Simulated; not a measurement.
How long does CCSD(T) take for CH3ClO2SW?

CH3ClO2SW (SMILES C[O][W](=[O])(=[S])[Cl]) has 9 atoms, and is taken here as neutral and with spin multiplicity 1. A run at the CCSD(T)/def2-TZVPP level (275 basis functions) took 8.9 min, on 4 threads of an Arm Neoverse V2.

Neighbour distances include: W–Cl 2.26 Å, W–S 2.13 Å, W–O 1.70 to 1.84 Å, C–O 1.41 Å. Single points, computed with an electronic-structure code. Settings: core potential. Each one ran with 4 threads of an Arm Neoverse V2.

Method      Basis                       Energy (hartree)  Correlation energy (hartree)  HOMO–LUMO gap (eV)  Dipole (D)  Wall time  Notes
BLYP-D4     def2-TZVPP (275 functions)  −1116.15602       –                             3.29                –           2.8 s
revPBE-D4   def2-TZVPP (275 functions)  −1116.06649       –                             3.33                –           3.2 s
B97M-V      def2-TZVPP (275 functions)  −1115.91134       –                             3.78                –           14 s
r²SCAN-D4   def2-TZVPP (275 functions)  −1116.07132       –                             3.65                3.85        7.5 s      also forces
HSE06-D4    def2-TZVPP (275 functions)  −1115.64277       –                             4.48                –           4.7 s
PBE0-D4     def2-TZVPP (275 functions)  −1115.66698       –                             5.25                –           5.5 s
r²SCAN0-D4  def2-TZVPP (275 functions)  −1115.95269       –                             5.46                –           8.0 s
PBE-QIDH    def2-TZVPP (275 functions)  −1115.36868       –                             –                   –           9.5 s      13 frozen orbitals
MP2         def2-QZVPP (482 functions)  −1114.73955       −1.67389                      –                   –           25 s       13 frozen orbitals
RPA@PBE     def2-TZVPP (275 functions)  −1115.18966       −2.25694                      –                   –           8.5 s      13 frozen orbitals
CCSD(T)     def2-TZVPP (275 functions)  −1114.61457       −1.58271                      –                   –           8.9 min    13 frozen orbitals

At the same numerical settings on the same kind of machine, PBE-QIDH/def2-TZVPP took about 3.4 times as long as BLYP-D4/def2-TZVPP, RPA@PBE/def2-TZVPP about 3.0 times and CCSD(T)/def2-TZVPP about 190 times. No ratio to BLYP-D4/def2-TZVPP is drawn for r²SCAN-D4/def2-TZVPP or MP2/def2-QZVPP, since the runs differ in settings.

The CCSD(T)/def2-TZVPP run was launched with:
    dft run in.yaml --threads 4 --pin off --events-out ev --progress --plain --max-ram 11315MiB

Times are wall-clock times, each measured once on a host shared with other jobs, which makes it rough. The program was a development build of December 2026, and later builds may differ in speed. Unless noted, its times include a search for a lower state from other starts. The results hold for the settings shown, and need not be converged.
